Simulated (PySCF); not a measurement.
# What TPSS and ωB97X cost for C6H12NO

C6H12NO (SMILES CC1CCC([O-])N1C) has 20 atoms, and is taken here with a charge of −1 and with spin multiplicity 1. A run at the ωB97X-D3(BJ)/ma-def2-SVP level (204 basis functions) finished in 37 s in PySCF, on 1 thread of an Intel Xeon Platinum 8259CL (Cascade Lake). Every run below took under five minutes.

Neighbour distances: C–O 1.30 Å, C–N 1.43 to 1.53 Å, C–C 1.52 to 1.56 Å, C–H 1.10 to 1.16 Å. Single points, run with PySCF 2.14.0 (with in-house routines). Settings: ma-def2-SVP (204 functions); density fitting. Each run used 1 thread of an Intel Xeon Platinum 8259CL (Cascade Lake).
- TPSS-D3(BJ): 1.7 min; energy −365.66865 hartree, HOMO–LUMO gap 1.83 eV
- ωB97X-D3(BJ) (continuum solvent, dichloromethane): 37 s; energy −365.84760 hartree, HOMO–LUMO gap 9.32 eV

No ratio is drawn from the two times, since the runs differ in settings. The highest filled level lies above zero in at least one run, where the extra charge is then held only by the finite basis.

Times are wall-clock times, each measured once on a shared host, where other jobs can slow it. Results belong to these settings; their convergence is not shown here.
